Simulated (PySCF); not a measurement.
# C6H13PS: results and run times by method

C6H13PS (SMILES C=C[PH](=S)C(C)(C)C) has 21 atoms, and is taken here as neutral and with spin multiplicity 1. An NMR calculation at the PBE0/pcSseg-1 level (215 basis functions) needed 41 s in PySCF, on 1 thread of an Arm Neoverse V1. Every run below took under five minutes.

Neighbour distances include: P–S 1.95 Å, C–P 1.81 to 1.87 Å, C–C 1.33 to 1.53 Å, P–H 1.43 Å. NMR calculations, run with PySCF 2.14.0 (with in-house routines). Settings: pcSseg-1 (215 functions); density fitting. Hardware for each run: 1 thread of an Arm Neoverse V1.

| Method | Mean C shielding (ppm) | Mean H shielding (ppm) | HOMO–LUMO gap (eV) | Wall time | Notes |
| --- | --- | --- | --- | --- | --- |
| PBE | 113.5 | 28.34 | 3.45 | 60 s |  |
| PBE0 | 118.6 | 28.41 | 5.76 | 41 s | continuum solvent, cyclohexane |

No ratio is drawn from the two times, since the runs differ in settings.

Times are wall-clock times, each measured once on a host shared with other jobs, which makes it rough. The results hold for the settings shown, and need not be converged.
